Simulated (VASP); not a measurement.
# NaBTe2 at 2 levels of theory: results, times and hardware

The system is a crystal of composition NaBTe2. A run at the HSE06 level (4 atoms, 6×6×2 k mesh) needed 31 min in VASP, with 1 MPI rank on an Intel Xeon Platinum 8375C (Ice Lake).

Cell: 4 atoms, space group P3m1, edges of 3.934, 3.934 and 8.016 Å, angles of 90°, 90° and 120°, 26.86 Å³ per atom. Single point with forces, stress and fields on a grid, computed with VASP 6.6.1. Settings: plane waves to 420 eV with PAW (B, Na_pv, Te); a 6×6×2 k mesh; no spin polarisation. HSE06 took 31 min with 1 MPI rank on an Intel Xeon Platinum 8375C (Ice Lake). Result: no gap, pressure −0.1 GPa, largest force 0.015 eV/Å.

The time of HSE06 includes a first step with PBE, which took 25 s.

Another cell: 4 atoms, space group P3m1, edges of 3.937, 3.937 and 8.046 Å, angles of 90°, 90° and 120°, 27.00 Å³ per atom. Single point with forces and stress, computed with VASP 6.6.1. Settings: plane waves to 420 eV with PAW (B, Na_pv, Te); a 6×6×2 k mesh; no spin polarisation. PBE0 took 25 min with 1 MPI rank on an Intel Xeon. Result: no gap, pressure −0.7 GPa, largest force 0.199 eV/Å.

The time of PBE0 includes a first step with PBE, which took 16 s.

Each step of the HSE06 run was launched with `mpirun -np 1 vasp_std > vasp.out`.

Times are wall-clock times, each measured once on a host shared with other jobs, which makes it rough. Results belong to these settings; their convergence is not shown here.
